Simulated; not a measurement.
# NaMg8Al15O32: results and run times by method

The system is a supercell of composition NaMg8Al15O32 with a charge of −1 per cell. A run at the HSE06 level (56 atoms, 1×1×1 shifted k mesh) finished in 2.2 min, on one NVIDIA H100 GPU and 2 threads of an AMD EPYC 7R13 (Zen 3). Every run below took under five minutes.

Cell: 56 atoms, edges of 8.106 Å, angles of 90°, 9.51 Å³ per atom. Single point with forces, populations and analysis of states, computed with an electronic-structure code. Settings: plane waves to 420 eV with PAW; a 1×1×1 shifted k mesh; spin-polarised; symmetry off. HSE06 took 2.2 min on one NVIDIA H100 GPU and 2 threads of an AMD EPYC 7R13 (Zen 3). Result: gap 0.37 eV, largest force 0.153 eV/Å, net moment 1.00 μB.

At one k point in this cell, the results of HSE06 may be off. A busy host probably lengthened the run of HSE06.

Starting cell: 56 atoms, edges of 8.106 Å, angles of 90°, 9.51 Å³ per atom. Its atoms' positions may differ from those above. Relaxation of the atoms, run with an electronic-structure code. Further output: populations. Settings: plane waves to 420 eV with PAW; a 1×1×1 shifted k mesh; spin-polarised; symmetry off. PBEsol took 48 s on one NVIDIA H100 GPU and 2 threads of an AMD EPYC 7R13 (Zen 3). Result: no gap, net moment 1.00 μB.

A busy host probably lengthened the run of PBEsol.

The HSE06 run was launched with `dft run in.yaml --threads 2 --pin off --max-ram 30400MiB --runs-dir r --events-out ev --progress --plain --backend cuda --devices 0, --max-vram 18GiB`.

Times are wall-clock times, each measured once on a host shared with other jobs, which makes it rough. Other jobs may have used the GPU too. The times of the program are those of a development build of December 2026. With spin, its times can include a search for a lower state. Gaps lie between the cell's highest filled and lowest empty level on the k mesh. The 1×1×1 mesh is coarse, and a denser one would cost more. The results hold for the settings shown, and need not be converged.
